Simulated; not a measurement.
# C7H14: results and run times by method

C7H14 (SMILES CC1(C)CCCC1) has 21 atoms, and is taken here as neutral and with spin multiplicity 3, which need not be its ground state. A run at the B3LYP-D4/def2-TZVP level (301 basis functions) needed 2.7 min, on 4 threads of an Arm Neoverse V1. Every run below took under five minutes.

Neighbour distances: C–C 1.53 to 1.55 Å, C–H 1.09 Å. Single point with forces, computed with an electronic-structure code. Settings: def2-TZVP (301 functions); unrestricted. B3LYP-D4 took 2.7 min on 4 threads of an Arm Neoverse V1. Result: energy −275.02223 hartree, dipole 0.32 D.

Another geometry was used too. Neighbour distances: C–C 1.52 to 1.55 Å, C–H 1.09 to 1.10 Å. Single point with forces, run with an electronic-structure code. Settings: STO-3G (49 functions); unrestricted. wPBEh took 16 s on 2 threads of an AMD EPYC 7R13 (Zen 3). Result: energy −271.13580 hartree, dipole 0.37 D.

The B3LYP-D4/def2-TZVP run was launched with `dft run input.yaml --threads 4 --pin off --max-ram 11264MiB --backend cpu --events-out ev --progress --plain --runs-dir out`.

Times are wall-clock times, each measured once on a shared host, where other jobs can slow it. The times of the program are those of a development build of December 2026. Unless noted, its times include a search for a lower state from other starts. The results hold for the settings shown, and need not be converged.
